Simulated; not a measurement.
C3H7LiO at 2 levels of theory: results, times and hardware

C3H7LiO has 12 atoms, and is taken here as neutral and with spin multiplicity 1. A run at the r²SCAN-D4/def2-SVP level (100 basis functions) needed 1.3 s, on 2 threads of an Intel Xeon Platinum 8488C (Sapphire Rapids).

Neighbour distances include: C–O 1.43 Å, C–C 1.52 Å, Li–O 1.90 Å, Li–C 2.25 to 2.40 Å. Single points, computed with an electronic-structure code. Each one ran with 2 threads of an Intel Xeon Platinum 8488C (Sapphire Rapids).

Method     Basis                     Energy (hartree)  Wall time  Notes
r²SCAN-D4  def2-SVP (100 functions)  −200.90908        1.3 s      no search from other starts
HF         STO-3G (32 functions)     −197.43688        0.16 s

No ratio is drawn from the two times, since the runs differ in settings.

The r²SCAN-D4/def2-SVP run was launched with:
    dft run input.yaml --threads 2 --pin off --max-ram 4350MiB --events-out events.jsonl --progress --plain --runs-dir runs

Each time is the wall time of a single run on a shared host, where other jobs can slow it. The program was a development build of December 2026, and later builds may differ in speed. Unless noted, its times include a search for a lower state from other starts. Results belong to these settings; their convergence is not shown here.
